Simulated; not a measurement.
Timings for ZnSiNH5S: HF and r²SCAN

ZnSiNH5S has 9 atoms, and is taken here as neutral and with spin multiplicity 1. A run at the r²SCAN-D4/def2-SVP level (106 basis functions) took 2.5 s, on 2 threads of an Arm Neoverse V1. Every run below took under ten seconds.

Neighbour distances include: Zn–S 2.50 Å, Zn–N 1.95 Å, Si–S 2.25 Å, Si–N 1.68 Å. Single points, run with an electronic-structure code. Each run used 2 threads of an Arm Neoverse V1.

Method     Basis                     Energy (hartree)  Wall time  Notes
r²SCAN-D4  def2-SVP (106 functions)  −2524.27331       2.5 s      no search from other starts
HF         STO-3G (46 functions)     −2492.61410       2.3 s

No ratio is drawn from the two times, since the runs differ in settings.

The r²SCAN-D4/def2-SVP run was launched with:
    dft run input.yaml --threads 2 --pin off --max-ram 4350MiB --events-out events.jsonl --progress --plain --runs-dir runs

Times are wall-clock times, each measured once on a shared host, where other jobs can slow it. The program was a development build of December 2026, and later builds may differ in speed. Unless noted, its times include a search for a lower state from other starts. The results hold for the settings shown, and need not be converged.
